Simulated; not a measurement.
# Timings for Hf31CoO63: PBE, HSE06 and more

The system is a supercell of composition Hf31CoO63 with a charge of +1 per cell. A run at the HSE06 level (95 atoms, 1×1×1 k mesh) needed 25 s, on one NVIDIA H100 GPU and 4 threads of an AMD EPYC 7R13 (Zen 3), building on an earlier run. Every run below took under a minute.

Cell: 95 atoms, edges of 10.589, 11.438 and 10.203 Å, angles of 90°, 90° and 62.4°, 11.53 Å³ per atom. Single points with forces, run with an electronic-structure code. Settings: a 1×1×1 k mesh; no spin polarisation. Each one ran with one NVIDIA H100 GPU and 4 threads of an AMD EPYC 7R13 (Zen 3).
- PBE (plane waves to 420 eV with PAW (an earlier set); started from an earlier run): 2.8 s; gap 0.84 eV, largest force 0.010 eV/Å
- r²SCAN (plane waves to 500 eV with PAW (an earlier set)): 8.3 s; gap 1.62 eV, largest force 0.311 eV/Å
- HSE06 (plane waves to 420 eV with PAW (an earlier set); started from an earlier run; also populations and analysis of states): 25 s; gap 3.66 eV, largest force 0.617 eV/Å

No ratio to PBE is drawn for r²SCAN or HSE06, since the runs differ in settings. The gap is 2.82 eV wider with HSE06 than with PBE.

Each time is the wall time of a single run on a host shared with other jobs, which makes it rough. Other jobs may have used the GPU too. The times of the program are those of a development build of December 2026. Gaps lie between the cell's highest filled and lowest empty level on the k mesh. Results belong to these settings; their convergence is not shown here.
